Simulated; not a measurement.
# C23H22N2S4 at 2 levels of theory: results, times and hardware

C23H22N2S4 (SMILES Cc1cc(-c2sc(-c3sc(-c4sc(N(C)C)cc4C)cc3C)cc2C)sc1C#N) has 51 atoms, and is taken here as neutral and with spin multiplicity 3, which need not be its ground state. A run at the PBE0-D4/def2-TZVP level (1055 basis functions) needed 19 s, on one NVIDIA H100 GPU and 2 threads of an AMD EPYC 7R13 (Zen 3). Every run below took under a minute.

Neighbour distances: C–S 1.75 to 1.77 Å, C–N 1.18 to 1.45 Å, C–C 1.40 to 1.50 Å, C–H 1.10 to 1.12 Å. Single points, computed with an electronic-structure code. Settings: def2-TZVP (1055 functions); unrestricted; no search from other starts; density fitting. Each one ran with one NVIDIA H100 GPU and 2 threads of an AMD EPYC 7R13 (Zen 3).
- PBE-D4 (started from an earlier run): 13 s; energy −2590.44252 hartree
- PBE0-D4: 19 s; energy −2590.61947 hartree

No cost ratio is given, since the runs differ in settings.

The PBE0-D4 run was launched with `dft run in.yaml --threads 2 --pin off --events-out ev --progress --plain --max-ram 32768MiB --backend cuda --devices 0, --max-vram 18GiB`.

Each time is the wall time of a single run on a shared host, where other jobs can slow it. Other jobs may have used the GPU too. The times of the program are those of a development build of December 2026. Results belong to these settings; their convergence is not shown here.
